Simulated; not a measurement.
# The cost of calculations on Mg4H8

Mg4H8 has 12 atoms, and is taken here with a charge of −1 and with spin multiplicity 2. A run at the PBE0-D4/def2-TZVPD level (212 basis functions) finished in 7.5 s, on 4 threads of an AMD EPYC 7B13 (Zen 3), building on an earlier run. Every run below took under ten seconds.

Neighbour distances: Mg–Mg 2.83 to 2.98 Å, Mg–H 1.71 to 2.09 Å. Single points, run with an electronic-structure code. Settings: def2-TZVPD (212 functions); unrestricted; no search from other starts; started from an earlier run. Hardware for each run: 4 threads of an AMD EPYC 7B13 (Zen 3).
- PBE-D4: 4.0 s; energy −804.62234 hartree
- r²SCAN-D4: 9.0 s; energy −805.02924 hartree
- PBE0-D4: 7.5 s; energy −804.70729 hartree

No ratio to PBE-D4 is drawn for r²SCAN-D4 or PBE0-D4, because of a start from an earlier run. The highest filled level lies above zero in at least one run, where the extra charge is then held only by the finite basis.

The PBE0-D4 run was launched with `dft run in.yaml --threads 4 --pin off --events-out ev --progress --plain --max-ram 3916MiB`.

Times are wall-clock times, each measured once on a shared host, where other jobs can slow it. The program was a development build of December 2026, and later builds may differ in speed. The results hold for the settings shown, and need not be converged.
